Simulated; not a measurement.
C8H8CuN2O2: results and run times by method

C8H8CuN2O2 has 21 atoms, and is taken here with a charge of +1 and with spin multiplicity 3, which need not be its ground state. A run at the PBE0-D4/def2-TZVP level (465 basis functions) finished in 8.0 s, on one NVIDIA H100 GPU and 2 threads of an AMD EPYC 7R13 (Zen 3).

Neighbour distances include: Cu–O 1.96 Å, Cu–N 1.97 Å, C–O 1.29 Å, C–N 1.31 Å. Single points, run with an electronic-structure code. Settings: def2-TZVP (465 functions); unrestricted; no search from other starts; density fitting. Hardware for each run: one NVIDIA H100 GPU and 2 threads of an AMD EPYC 7R13 (Zen 3).

Method     Energy (hartree)  Wall time  Notes
PBE-D4     −2209.24915       15 s       started from an earlier run
r²SCAN-D4  −2209.83203       11 s       started from an earlier run
PBE0-D4    −2209.24697       8.0 s

No ratio to PBE-D4 is drawn for r²SCAN-D4 or PBE0-D4, because of different settings or a start from an earlier run.

The PBE0-D4 run was launched with:
    dft run in.yaml --threads 2 --pin off --events-out ev --progress --plain --max-ram 32768MiB --backend cuda --devices 0, --max-vram 18GiB

Each time is the wall time of a single run on a shared host, where other jobs can slow it. Other jobs may have used the GPU too. The program was a development build of December 2026, and later builds may differ in speed. The results hold for the settings shown, and need not be converged.
